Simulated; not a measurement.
# How long does r²SCAN take for CH4OSiTe?

CH4OSiTe (SMILES C[TeH]=[Si]=O) has 8 atoms, and is taken here as neutral and with spin multiplicity 1. A run at the r²SCAN-D4/def2-SVP level (92 basis functions) finished in 1.4 s, on 1 thread of an Intel Xeon 6975P-C (Granite Rapids).

Neighbour distances include: Si–Te 2.85 Å, C–Te 2.13 Å, Si–O 1.52 Å, Te–H 1.65 Å. Single points, computed with an electronic-structure code. Hardware for each run: 1 thread of an Intel Xeon 6975P-C (Granite Rapids).
- r²SCAN-D4 (def2-SVP, 92 functions; no search from other starts; core potential): 1.4 s; energy −673.06104 hartree
- HF (STO-3G, 50 functions): 0.42 s; energy −6946.23186 hartree

No cost ratio is given, since the runs differ in settings.

The r²SCAN-D4/def2-SVP run was launched with `dft run input.yaml --threads 1 --pin off --max-ram 2610MiB --events-out events.jsonl --progress --plain --runs-dir runs`.

Each time is the wall time of a single run on a host shared with other jobs, which makes it rough. The times of the program are those of a development build of December 2026. Unless noted, its times include a search for a lower state from other starts. Results belong to these settings; their convergence is not shown here.
